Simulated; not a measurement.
# How long does PBE0 take for W3O9?

W3O9 has 12 atoms, and is taken here with a charge of +1 and with spin multiplicity 2. A run at the PBE0-D4/def2-TZVP level (399 basis functions) finished in 35 s, on 4 threads of an AMD EPYC 7B13 (Zen 3). Every run below took under a minute.

Neighbour distances: W–W 2.95 Å, W–O 1.69 to 1.95 Å. Single points, run with an electronic-structure code. Settings: def2-TZVP (399 functions); unrestricted; no search from other starts; core potential. Each one ran with 4 threads of an AMD EPYC 7B13 (Zen 3).

| Method | Energy (hartree) | Wall time | Notes |
| --- | --- | --- | --- |
| PBE-D4 | −878.33127 | 15 s | started from an earlier run |
| r²SCAN-D4 | −878.64010 | 38 s | started from an earlier run |
| PBE0-D4 | −878.02442 | 35 s |  |

No ratio to PBE-D4 is drawn for r²SCAN-D4 or PBE0-D4, because of different settings or a start from an earlier run.

The PBE0-D4 run was launched with `dft run in.yaml --threads 4 --pin off --events-out ev --progress --plain --max-ram 6963MiB`.

Each time is the wall time of a single run on a host shared with other jobs, which makes it rough. The program was a development build of December 2026, and later builds may differ in speed. Results belong to these settings; their convergence is not shown here.
